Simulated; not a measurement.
# How long does HSE06 take for ScGa47N48?

The system is a supercell of composition ScGa47N48 with a charge of +1 per cell. A run at the HSE06 level (96 atoms, 1×1×1 shifted k mesh) finished in 1.7 min, on one NVIDIA H100 GPU and 4 threads of an AMD EPYC 7R13 (Zen 3), building on an earlier run. Every run below took under five minutes.

Cell: 96 atoms, edges of 11.150, 11.150 and 10.487 Å, angles of 90°, 90° and 120°, 11.76 Å³ per atom. Single points with forces, computed with an electronic-structure code. Settings: spin-polarised; total moment held. Hardware for each run: one NVIDIA H100 GPU and 4 threads of an AMD EPYC 7R13 (Zen 3).

| Method | Basis | k mesh | Gap (eV) | Largest force (eV/Å) | Net moment (μB) | Wall time | Notes |
| --- | --- | --- | --- | --- | --- | --- | --- |
| PBE | PAW (an earlier set), 420 eV | 2×2×2 shifted | none | 0.057 | 1.00 | 36 s | started from an earlier run; also populations, field gradients and analysis of states |
| r²SCAN | PAW (an earlier set), 500 eV | 1×1×1 shifted | 0.09 | 0.188 | 1.00 | 8.8 s |  |
| HSE06 | PAW (an earlier set), 420 eV | 1×1×1 shifted | 0.31 | 0.118 | 1.00 | 1.7 min | started from an earlier run; also populations, field gradients and analysis of states |

No ratio to PBE is drawn for r²SCAN or HSE06, since the runs differ in settings. At one k point in this cell, the results of HSE06 may be off.

Each time is the wall time of a single run on a host shared with other jobs, which makes it rough. Other jobs may have used the GPU too. The times of the program are those of a development build of December 2026. With spin, its times can include a search for a lower state. Gaps lie between the cell's highest filled and lowest empty level on the k mesh. Results belong to these settings; their convergence is not shown here.
